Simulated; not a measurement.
# How long does CCSD(T) take for C3H5BN2?

C3H5BN2 (SMILES Bc1cn[nH]c1) has 11 atoms, and is taken here as neutral and with spin multiplicity 1. A run at the CCSD(T)/def2-SVP level (109 basis functions) finished in 18 s, on 2 threads of an Intel Xeon at 2.5 GHz (Skylake/Cascade Lake). Every run below took under a minute.

Neighbour distances include: N–N 1.36 Å, C–N 1.32 to 1.34 Å, C–C 1.40 to 1.44 Å, B–C 1.52 Å. Single points, run with an electronic-structure code. Each one ran with 2 threads of an Intel Xeon at 2.5 GHz (Skylake/Cascade Lake).

| Method | Basis | Energy (hartree) | Correlation energy (hartree) | Wall time | Notes |
| --- | --- | --- | --- | --- | --- |
| MP2 | def2-TZVPP (256 functions) | −251.12865 | −0.97536 | 16 s | 6 frozen orbitals |
| CCSD(T) | def2-SVP (109 functions) | −250.74184 | −0.86946 | 18 s | 6 frozen orbitals |

No cost ratio is given, since the runs differ in settings.

Another geometry was used too. Neighbour distances include: N–N 1.34 Å, C–N 1.31 to 1.34 Å, C–C 1.39 to 1.42 Å, B–C 1.52 Å. Single point, computed with an electronic-structure code. Settings: def2-SVP (109 functions); no search from other starts. r²SCAN-D4 took 3.6 s on 2 threads of an Intel Xeon at 2.5 GHz (Skylake/Cascade Lake). Result: energy −251.31228 hartree, HOMO–LUMO gap 4.66 eV.

The CCSD(T)/def2-SVP run was launched with `dft run input.yaml --threads 2 --pin off --max-ram 5220MiB --events-out events.jsonl --progress --plain --runs-dir runs`.

Times are wall-clock times, each measured once on a shared host, where other jobs can slow it. The program was a development build of December 2026, and later builds may differ in speed. Unless noted, its times include a search for a lower state from other starts. The results hold for the settings shown, and need not be converged.
